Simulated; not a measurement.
# CH5NOZn at 2 levels of theory: results, times and hardware

CH5NOZn has 9 atoms, and is taken here with a charge of +1 and with spin multiplicity 2. A run at the ωB97X/cc-pVTZ level (228 basis functions) needed 19 s, on 4 threads of an Arm Neoverse V2. Every run below took under a minute.

Neighbour distances include: Zn–N 1.88 Å, Zn–C 2.16 Å, C–O 1.30 Å, N–H 0.93 to 1.08 Å. No bond of normal length joins CH4NOZn and H, which come within 1.40 Å. The geometry need not be a minimum. Single point with forces, run with an electronic-structure code. Settings: cc-pVTZ (228 functions); unrestricted. ωB97X took 19 s on 4 threads of an Arm Neoverse V2. Result: energy −1950.12687 hartree.

Another geometry was used too. Neighbour distances include: Zn–N 1.77 Å, Zn–C 1.97 Å, C–O 1.49 Å, O–H 0.99 Å. The geometry need not be a minimum. Single point with forces, run with an electronic-structure code. Settings: pcseg-2 (216 functions); unrestricted. wPBEh took 13 s on 4 threads of an Arm Neoverse V2. Result: energy −1949.81823 hartree.

The ωB97X/cc-pVTZ run was launched with `dft run in.yaml --threads 4 --pin off --events-out ev --progress --plain --max-ram 10444MiB`.

Each time is the wall time of a single run on a shared host, where other jobs can slow it. The program was a development build of December 2026, and later builds may differ in speed. Unless noted, its times include a search for a lower state from other starts. Results belong to these settings; their convergence is not shown here.
